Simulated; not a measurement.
# How long does MP2 take for CHBF2Sn?

CHBF2Sn (SMILES FB(F)[CH]=[Sn]) has 6 atoms, and is taken here as neutral and with spin multiplicity 1. A run at the MP2/def2-TZVPP level (188 basis functions) took 7.5 s, on 1 thread of an Arm Neoverse V1. Every run below took under a minute.

Neighbour distances: Sn–C 2.05 Å, B–F 1.34 to 1.39 Å, B–C 1.52 Å, C–H 1.10 Å. Single points, computed with an electronic-structure code. Settings: core potential. Hardware for each run: 1 thread of an Arm Neoverse V1.

| Method | Basis | Energy (hartree) | Correlation energy (hartree) | HOMO–LUMO gap (eV) | Dipole (D) | Wall time | Notes |
| --- | --- | --- | --- | --- | --- | --- | --- |
| PBE0 | def2-TZVPD (219 functions) | −477.48441 | – | 3.71 | 4.02 | 14 s | also forces |
| MP2 | def2-TZVPP (188 functions) | −476.62392 | −1.05468 | – | – | 7.5 s | 8 frozen orbitals |
| CCSD(T) | def2-SVP (87 functions) | −475.95197 | −0.71190 | – | – | 13 s | 8 frozen orbitals |

No ratio to PBE0/def2-TZVPD is drawn for MP2/def2-TZVPP or CCSD(T)/def2-SVP, since the runs differ in settings.

Another geometry was used too. Neighbour distances: Sn–C 2.04 Å, B–F 1.33 to 1.34 Å, B–C 1.52 Å, C–H 1.09 Å. Single point, computed with an electronic-structure code. Settings: def2-SVP (87 functions); no search from other starts; core potential. r²SCAN-D4 took 2.8 s on 1 thread of an Arm Neoverse V1. Result: energy −477.38251 hartree.

The MP2/def2-TZVPP run was launched with `dft run input.yaml --threads 1 --pin off --max-ram 2610MiB --events-out events.jsonl --progress --plain --runs-dir runs`.

Times are wall-clock times, each measured once on a shared host, where other jobs can slow it. The program was a development build of December 2026, and later builds may differ in speed. Unless noted, its times include a search for a lower state from other starts. Results belong to these settings; their convergence is not shown here.
